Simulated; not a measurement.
# Timings for C12H10BrI: PBE, PBE0 and more

C12H10BrI has 24 atoms, and is taken here with a charge of −1 and with spin multiplicity 2. A run at the PBE0-D4/def2-SVP level (276 basis functions) took 27 s, on 4 threads of an Arm Neoverse V1.

Neighbour distances: I–Br 3.00 Å, C–I 2.24 Å, C–C 1.39 to 1.41 Å, C–H 1.10 Å. Single points, computed with an electronic-structure code. Settings: def2-SVP (276 functions); unrestricted; no search from other starts; core potential. Each run used 4 threads of an Arm Neoverse V1.
- BLYP (also forces): 11 s; energy −3334.22379 hartree
- PBE-D4 (started from an earlier run): 13 s; energy −3333.52294 hartree
- PBE0-D4: 27 s; energy −3333.67264 hartree

No ratio to PBE-D4 is drawn for PBE0-D4, since the runs differ in settings. The highest filled level lies above zero in at least one run, where the extra charge is then held only by the finite basis.

The PBE0-D4 run was launched with `dft run in.yaml --threads 4 --pin off --events-out ev --progress --plain --max-ram 6963MiB`.

Times are wall-clock times, each measured once on a host shared with other jobs, which makes it rough. The program was a development build of December 2026, and later builds may differ in speed. Results belong to these settings; their convergence is not shown here.
